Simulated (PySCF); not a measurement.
# Timings for C6H13O4PS: PBE, B3LYP and more

C6H13O4PS (SMILES COP(=O)(CCSC(C)=O)OC) has 25 atoms, and is taken here as neutral and with spin multiplicity 1. An NMR calculation at the B3LYP/pcSseg-1 level (283 basis functions) finished in 1.7 min in PySCF, on 1 thread of an Intel Xeon at 2.3 GHz. Every run below took under five minutes.

Neighbour distances include: P–O 1.46 to 1.62 Å, C–S 1.78 to 1.82 Å, C–P 1.84 Å, C–O 1.20 to 1.42 Å. NMR calculations, run with PySCF 2.14.0 (with in-house routines). Settings: pcSseg-1 (283 functions); density fitting. Each run used 1 thread of an Intel Xeon at 2.3 GHz.

| Method | Mean C shielding (ppm) | Mean H shielding (ppm) | HOMO–LUMO gap (eV) | Wall time |
| --- | --- | --- | --- | --- |
| PBE | 115.9 | 28.42 | 4.50 | 2.4 min |
| B3LYP | 114.1 | 28.63 | 6.30 | 1.7 min |
| PBE0 | 120.3 | 28.53 | 6.77 | 1.7 min |

On like hardware and at like settings, PBE0 took about 0.71 times as long as PBE. A ratio under one can come from fewer iterations or a quieter host.

Each time is the wall time of a single run on a host shared with other jobs, which makes it rough. The results hold for the settings shown, and need not be converged.
